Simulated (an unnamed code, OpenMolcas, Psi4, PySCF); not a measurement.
Si3H8 at 19 levels of theory: results, times and hardware

Si3H8 (SMILES [SiH3][SiH2][SiH3]) has 11 atoms, and is taken here as neutral and with spin multiplicity 1. A run at the CCSD(T)/def2-TZVPP level (238 basis functions) finished in 15 s in the unnamed code, on 4 threads of an Intel Xeon 6975P-C (Granite Rapids).

Neighbour distances: Si–Si 2.34 Å, Si–H 1.49 Å. Single points, run with the unnamed code. Each one ran with 4 threads of an Intel Xeon 6975P-C (Granite Rapids).

Method        Basis                       Energy (hartree)  Correlation energy (hartree)  HOMO–LUMO gap (eV)  Dipole (D)  Wall time  Notes
BLYP-D4       def2-TZVPP (238 functions)  −873.28658        –                             5.96                –           0.90 s
revPBE-D4     def2-TZVPP (238 functions)  −873.13927        –                             5.96                –           0.90 s
B97M-V        def2-TZVPP (238 functions)  −873.07799        –                             6.29                –           3.0 s
r²SCAN-D4     def2-TZVPP (238 functions)  −873.21403        –                             6.41                0.08        1.8 s      also forces
CAM-B3LYP-D4  def2-TZVPP (238 functions)  −873.31588        –                             10.11               –           1.6 s
HSE06-D4      def2-TZVPP (238 functions)  −872.90952        –                             7.04                –           1.6 s
PBE0-D4       def2-TZVPP (238 functions)  −872.93105        –                             7.80                –           1.4 s
PBE-QIDH      def2-TZVPP (238 functions)  −872.66646        –                             –                   –           2.2 s      15 frozen orbitals
MP2           def2-QZVPP (450 functions)  −871.91717        −0.41671                      –                   –           8.5 s      15 frozen orbitals
RPA@PBE       def2-TZVPP (238 functions)  −872.22766        −0.80643                      –                   –           1.9 s      15 frozen orbitals
CCSD(T)       def2-TZVPP (238 functions)  −871.94751        −0.47399                      –                   –           15 s       15 frozen orbitals

With matching settings and hardware, PBE-QIDH/def2-TZVPP took about 0.76 times as long as B97M-V/def2-TZVPP, RPA@PBE/def2-TZVPP about 0.62 times and CCSD(T)/def2-TZVPP about 5.1 times. A ratio under one can come from fewer iterations or a quieter host. No ratio to B97M-V/def2-TZVPP is drawn for MP2/def2-QZVPP, since the runs differ in settings.

Neighbour distances: Si–Si 2.34 Å, Si–H 1.49 Å. Single points, computed with Psi4 1.11. Settings: 6-31G* (70 functions).

Method      Energy (hartree)  Correlation energy (hartree)  HOMO–LUMO gap (eV)  Dipole (D)  Hardware                                       Notes
PBE         −872.73569        –                             6.25                0.06        1 thread, Intel Xeon 6975P-C (Granite Rapids)
r²SCAN      −873.12312        –                             6.82                0.06        1 thread, AMD EPYC 7R43 (Zen 3)                also forces
HF          −871.38250        –                             13.74               0.10        1 thread, Intel Xeon 6975P-C (Granite Rapids)  also forces
PBE0        −872.83694        –                             8.13                0.06        1 thread, AMD EPYC 7R43 (Zen 3)
DSD-PBEP86  −872.26953        –                             –                   –           1 thread, AMD EPYC 7R43 (Zen 3)                15 frozen orbitals; density fitting for correlation
MP2         −871.62059        −0.23809                      –                   –           1 thread, Intel Xeon 6975P-C (Granite Rapids)  15 frozen orbitals
MP3         −871.66752        −0.28502                      –                   –           1 thread, AMD EPYC 7R43 (Zen 3)                15 frozen orbitals
CCSD(T)     −871.68987        −0.30738                      –                   –           1 thread, Intel Xeon 6975P-C (Granite Rapids)  15 frozen orbitals

MP2 gives 77 % of the correlation energy of CCSD(T).

The geometry is the same as just above. Single points, computed with PySCF 2.14.0. Settings: 6-31G* (70 functions).

Method   Energy (hartree)  Correlation energy (hartree)  HOMO–LUMO gap (eV)  Dipole (D)  Hardware                   Notes
PBE      −872.73569        –                             6.25                0.06        1 thread, Arm Neoverse V1
r²SCAN   −873.12316        –                             6.82                0.06        1 thread, Arm Neoverse V1
HF       −871.38250        –                             13.74               0.10        1 thread, Arm Neoverse N1  also forces
B3LYP    −873.27740        –                             7.76                0.09        1 thread, Arm Neoverse V1
B2PLYP   −872.78369        –                             –                   –           1 thread, Arm Neoverse V1  15 frozen orbitals
CCSD(T)  −871.68987        −0.30738                      –                   –           1 thread, Arm Neoverse V1  15 frozen orbitals

The geometry is the same as just above. Single points, computed with OpenMolcas 26.06. Settings: 6-31G* (70 functions). Each one ran with 1 thread of an Arm Neoverse V2.

Method   Energy (hartree)  Correlation energy (hartree)  HOMO–LUMO gap (eV)  Dipole (D)  Notes
PBE      −872.73569        –                             6.25                0.06        also forces
r²SCAN   −873.12321        –                             6.82                0.06        also forces
HF       −871.38250        –                             13.74               0.10        also forces
B3LYP    −873.27740        –                             7.76                0.09        also forces
B2PLYP   −872.78369        –                             –                   –           15 frozen orbitals
MP2      −871.62059        −0.23809                      –                   –           15 frozen orbitals
CCSD(T)  −871.68987        −0.30738                      –                   –           15 frozen orbitals

MP2 gives 77 % of the correlation energy of CCSD(T).

The CCSD(T)/def2-TZVPP run was launched with:
    dft run in.yaml --threads 4 --pin off --events-out ev --progress --plain --max-ram 10444MiB

Each time is the wall time of a single run on a shared host, where other jobs can slow it. The unnamed code was a development build of December 2026, and later builds may differ in speed. Unless noted, its times include a search for a lower state from other starts. Results belong to these settings; their convergence is not shown here.
